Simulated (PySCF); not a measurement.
C9H10N2: results and run times by method

C9H10N2 (SMILES c1c[nH]c(Cc2ccc[nH]2)c1) has 21 atoms, and is taken here as neutral and with spin multiplicity 1. An NMR calculation at the B3LYP/pcSseg-1 level (237 basis functions) took 1.9 min in PySCF, on 1 thread of an Intel Xeon Platinum 8375C (Ice Lake). Every run below took under five minutes.

Neighbour distances: C–N 1.36 Å, C–C 1.37 to 1.50 Å, N–H 1.01 Å, C–H 1.07 to 1.10 Å. NMR calculations, run with PySCF 2.14.0 (with in-house routines). Settings: pcSseg-1 (237 functions); density fitting. Hardware for each run: 1 thread of an Intel Xeon Platinum 8375C (Ice Lake).

Method  Mean C shielding (ppm)  Mean H shielding (ppm)  HOMO–LUMO gap (eV)  Wall time  Notes
PBE     75.2                    25.60                   4.82                3.5 min
B3LYP   71.7                    25.80                   6.28                1.9 min
PBE0    77.4                    25.60                   6.74                2.1 min    also fields on a grid

No ratio to PBE is drawn for B3LYP or PBE0, because of different settings or possibly different loads on the hosts. A busy host probably lengthened the runs of PBE, B3LYP and PBE0.

Times are wall-clock times, each measured once on a host shared with other jobs, which makes it rough. Results belong to these settings; their convergence is not shown here.
